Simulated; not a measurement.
# How long does CCSD(T) take for C4H5FGeS?

C4H5FGeS (SMILES Fc1c[c]([GeH3])cs1) has 12 atoms, and is taken here as neutral and with spin multiplicity 1. A run at the CCSD(T)/def2-SVP level (145 basis functions) needed 67 s, on 2 threads of an Arm Neoverse V1. Every run below took under five minutes.

Neighbour distances include: Ge–C 1.95 Å, C–S 1.74 Å, C–F 1.33 Å, C–C 1.36 to 1.44 Å. Single points, computed with an electronic-structure code. Each run used 2 threads of an Arm Neoverse V1.

| Method | Basis | Energy (hartree) | Correlation energy (hartree) | Wall time | Notes |
| --- | --- | --- | --- | --- | --- |
| MP2 | def2-TZVPP (315 functions) | −2728.09952 | −1.31236 | 20 s | 19 frozen orbitals |
| CCSD(T) | def2-SVP (145 functions) | −2727.23326 | −1.14732 | 67 s | 19 frozen orbitals |

No cost ratio is given, since the runs differ in settings.

Another geometry was used too. Neighbour distances include: Ge–C 1.94 Å, C–S 1.72 to 1.73 Å, C–F 1.33 Å, C–C 1.35 to 1.42 Å. Single point, run with an electronic-structure code. Settings: def2-SVP (145 functions); no search from other starts. r²SCAN-D4 took 4.2 s on 2 threads of an Arm Neoverse V1. Result: energy −2729.69630 hartree, HOMO–LUMO gap 4.72 eV.

The CCSD(T)/def2-SVP run was launched with `dft run input.yaml --threads 2 --pin off --max-ram 5220MiB --events-out events.jsonl --progress --plain --runs-dir runs`.

Each time is the wall time of a single run on a host shared with other jobs, which makes it rough. The times of the program are those of a development build of December 2026. Unless noted, its times include a search for a lower state from other starts. The results hold for the settings shown, and need not be converged.
